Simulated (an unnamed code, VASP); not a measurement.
# Ga2Al4N6: results and run times by method

The system is an interface cell of composition Ga2Al4N6. A run at the HSE06 level (12 atoms, 4×4×1 k mesh) needed 7.6 s in the unnamed code, on 7 threads of an Arm Neoverse V2.

Cell: 12 atoms, edges of 3.181, 3.181 and 15.198 Å, angles of 90°, 90° and 120°. Single point with forces, populations and analysis of states, run with the unnamed code. Settings: plane waves to 420 eV with PAW; a 4×4×1 k mesh; no spin polarisation. HSE06 took 7.6 s on 7 threads of an Arm Neoverse V2. Result: gap 3.91 eV, largest force 0.069 eV/Å.

The cell is the same as above. Single point with forces and stress, computed with VASP 6.6.1. Settings: plane waves to 520 eV with PAW (Al, Ga_d, N); a 6×6×2 k mesh; no spin polarisation. PBEsol result: gap 2.59 eV, largest force 0.012 eV/Å.

The HSE06 run was launched with `dft run in.yaml --threads 7 --pin off --max-ram 13300MiB --runs-dir r --events-out ev --progress --plain`.

Times are wall-clock times, each measured once on a shared host, where other jobs can slow it. The times of the unnamed code are those of a development build of December 2026. Gaps lie between the cell's highest filled and lowest empty level on the k mesh. The results hold for the settings shown, and need not be converged.
